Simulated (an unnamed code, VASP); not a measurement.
# What HSE06 cost for Be2Zn14O16

The system is an interface cell of composition Be2Zn14O16. A run at the HSE06 level (32 atoms, 3×4×1 k mesh) needed 88 s in the unnamed code, on one NVIDIA H100 GPU and 2 threads of an AMD EPYC 7R13 (Zen 3).

Cell: 32 atoms, edges of 4.347, 2.693 and 25.803 Å, angles of 90°. Single point with forces, populations and analysis of states, run with the unnamed code. Settings: plane waves to 420 eV with PAW; a 3×4×1 k mesh; no spin polarisation. HSE06 took 88 s on one NVIDIA H100 GPU and 2 threads of an AMD EPYC 7R13 (Zen 3). Result: gap 2.33 eV, largest force 0.100 eV/Å.

The cell is the same as above. Single point with forces, stress and fields on a grid, run with VASP 6.6.1. Settings: plane waves to 520 eV with PAW (Be, O, Zn); a 4×6×1 k mesh; no spin polarisation. PBEsol result: gap 0.57 eV, largest force 0.090 eV/Å.

The HSE06 run was launched with `dft run in.yaml --threads 2 --pin off --max-ram 20900MiB --runs-dir r --events-out ev --progress --plain --backend cuda --devices 0, --max-vram 18GiB`.

Times are wall-clock times, each measured once on a host shared with other jobs, which makes it rough. Other jobs may have used the GPU too. The unnamed code was a development build of December 2026, and later builds may differ in speed. Gaps lie between the cell's highest filled and lowest empty level on the k mesh. The results hold for the settings shown, and need not be converged.
